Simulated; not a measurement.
# C2H2FSi at 2 levels of theory: results, times and hardware

C2H2FSi (SMILES [CH2]C(F)=[Si]) has 6 atoms, and is taken here as neutral and with spin multiplicity 2. A run at the r²SCAN-D4/def2-SVP level (70 basis functions) finished in 6.9 s, on 1 thread of an Arm Neoverse V1. Every run below took under ten seconds.

Neighbour distances: Si–C 1.89 Å, C–F 1.37 Å, C–C 1.34 Å, C–H 1.07 to 1.08 Å. Single points, computed with an electronic-structure code. Settings: unrestricted. Hardware for each run: 1 thread of an Arm Neoverse V1.

| Method | Basis | Energy (hartree) | Wall time | Notes |
| --- | --- | --- | --- | --- |
| r²SCAN-D4 | def2-SVP (70 functions) | −466.28242 | 6.9 s | no search from other starts |
| HF | STO-3G (26 functions) | −459.48959 | 0.42 s |  |

No cost ratio is given, since the runs differ in settings. ⟨S²⟩ of the unrestricted determinant reaches 1.03, against 0.75 for a pure spin state.

The r²SCAN-D4/def2-SVP run was launched with `dft run input.yaml --threads 1 --pin off --max-ram 2610MiB --events-out events.jsonl --progress --plain --runs-dir runs`.

Times are wall-clock times, each measured once on a host shared with other jobs, which makes it rough. The program was a development build of December 2026, and later builds may differ in speed. Unless noted, its times include a search for a lower state from other starts. The results hold for the settings shown, and need not be converged.
